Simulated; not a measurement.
# C3H4Li at 2 levels of theory: results, times and hardware

C3H4Li has 8 atoms, and is taken here as neutral and with spin multiplicity 2. A run at the r²SCAN-D4/def2-SVP level (71 basis functions) took 7.5 s, on 1 thread of an Intel Xeon at 2.5 GHz (Skylake/Cascade Lake). Every run below took under ten seconds.

Neighbour distances: C–C 1.36 to 1.37 Å, Li–C 1.92 to 2.49 Å, C–H 1.08 to 1.09 Å. Single points, computed with an electronic-structure code. Settings: unrestricted. Each run used 1 thread of an Intel Xeon at 2.5 GHz (Skylake/Cascade Lake).
- r²SCAN-D4 (def2-SVP, 71 functions; no search from other starts): 7.5 s; energy −123.96817 hartree
- HF (STO-3G, 24 functions): 1.7 s; energy −121.74701 hartree

No ratio is drawn from the two times, since the runs differ in settings. ⟨S²⟩ of the unrestricted determinant reaches 1.12, against 0.75 for a pure spin state.

The r²SCAN-D4/def2-SVP run was launched with `dft run input.yaml --threads 1 --pin off --max-ram 2610MiB --events-out events.jsonl --progress --plain --runs-dir runs`.

Times are wall-clock times, each measured once on a shared host, where other jobs can slow it. The times of the program are those of a development build of December 2026. Unless noted, its times include a search for a lower state from other starts. Results belong to these settings; their convergence is not shown here.
